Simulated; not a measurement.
# BSi2: results and run times by method

BSi2 has 3 atoms, and is taken here with a charge of +1 and with spin multiplicity 3, which need not be its ground state. A run at the CCSDT(Q)/cc-pVTZ level (98 basis functions) needed 23 s, on one NVIDIA H100 GPU and 2 threads of an AMD EPYC 7R13 (Zen 3).

Neighbour distances: B–Si 1.95 Å. Single points, computed with an electronic-structure code.

| Method | Basis | Energy (hartree) | Correlation energy (hartree) | Wall time | Hardware | Notes |
| --- | --- | --- | --- | --- | --- | --- |
| PBE | cc-pVTZ (98 functions) | −603.05791 | – | 9.0 s | 1 × NVIDIA H100 + 2 threads, AMD EPYC 7R13 (Zen 3) | unrestricted |
| r²SCAN | cc-pVTZ (98 functions) | −603.30976 | – | 8.0 s | 1 × NVIDIA H100 + 2 threads, AMD EPYC 7R13 (Zen 3) | unrestricted |
| HF | cc-pVTZ (98 functions) | −602.16074 | – | 15 s | 1 thread, AMD EPYC 7R13 (Zen 3) | unrestricted |
| B3LYP | cc-pVTZ (98 functions) | −603.43287 | – | 8.0 s | 1 × NVIDIA H100 + 2 threads, AMD EPYC 7R13 (Zen 3) | unrestricted |
| PBE0 | cc-pVTZ (98 functions) | −603.10821 | – | 7.5 s | 1 × NVIDIA H100 + 2 threads, AMD EPYC 7R13 (Zen 3) | unrestricted |
| ωB97M-V | cc-pVTZ (98 functions) | −603.35197 | – | 12 s | 1 × NVIDIA H100 + 2 threads, AMD EPYC 7R13 (Zen 3) | unrestricted |
| B2PLYP | cc-pVTZ (98 functions) | −603.12687 | – | 9.5 s | 1 × NVIDIA H100 + 2 threads, AMD EPYC 7R13 (Zen 3) | 11 frozen orbitals; unrestricted |
| RPA@PBE | cc-pVTZ (98 functions) | −602.57934 | −0.44845 | 13 s | 1 × NVIDIA H100 + 2 threads, AMD EPYC 7R13 (Zen 3) | 11 frozen orbitals; unrestricted |
| MRCISD+Q(10,10) | cc-pVDZ (50 functions) | −602.36687 | – | 46 s | 1 thread, Intel Xeon Platinum 8488C (Sapphire Rapids) | frozen core; restricted open-shell |
| CCSD(T) | cc-pVTZ (98 functions) | −602.42526 | −0.26845 | 14 s | 1 × NVIDIA H100 + 2 threads, AMD EPYC 7R13 (Zen 3) | 11 frozen orbitals; restricted open-shell |
| CCSDT | 6-31G (35 functions) | −602.19592 | −0.19546 | 4.0 s | 1 thread, Intel Xeon Platinum 8488C (Sapphire Rapids) | 11 frozen orbitals; unrestricted; no search from other starts |
| CCSDT(Q) | cc-pVTZ (98 functions) | −602.42894 | −0.27213 | 23 s | 1 × NVIDIA H100 + 2 threads, AMD EPYC 7R13 (Zen 3) | 11 frozen orbitals; restricted open-shell |

No ratio to PBE/cc-pVTZ is drawn for the higher levels, because of different hardware or settings or searches for a lower state. CCSDT(Q)/cc-pVTZ lies 3.68 millihartree below CCSD(T)/cc-pVTZ.

Another geometry was used too. Neighbour distances: B–Si 1.87 Å. Single points, computed with an electronic-structure code. Settings: unrestricted. Each one ran with 1 thread of an Arm Neoverse V1.

| Method | Basis | Energy (hartree) | Correlation energy (hartree) | Wall time | Notes |
| --- | --- | --- | --- | --- | --- |
| PBE | cc-pVDZ (50 functions) | −603.02834 | – | 13 s |  |
| MP2 | def2-SVP (50 functions) | −602.09079 | −0.16521 | 5.5 s | 11 frozen orbitals; also forces |

No cost ratio is given, since the runs differ in settings.

The CCSDT(Q)/cc-pVTZ run was launched with `dft run in.yaml --threads 2 --pin off --events-out ev --progress --plain --max-ram 24576MiB --backend cuda --devices 0, --max-vram 18GiB`.

Times are wall-clock times, each measured once on a shared host, where other jobs can slow it. Other jobs may have used the GPU too. The times of the program are those of a development build of December 2026. Unless noted, its times include a search for a lower state from other starts. The results hold for the settings shown, and need not be converged.
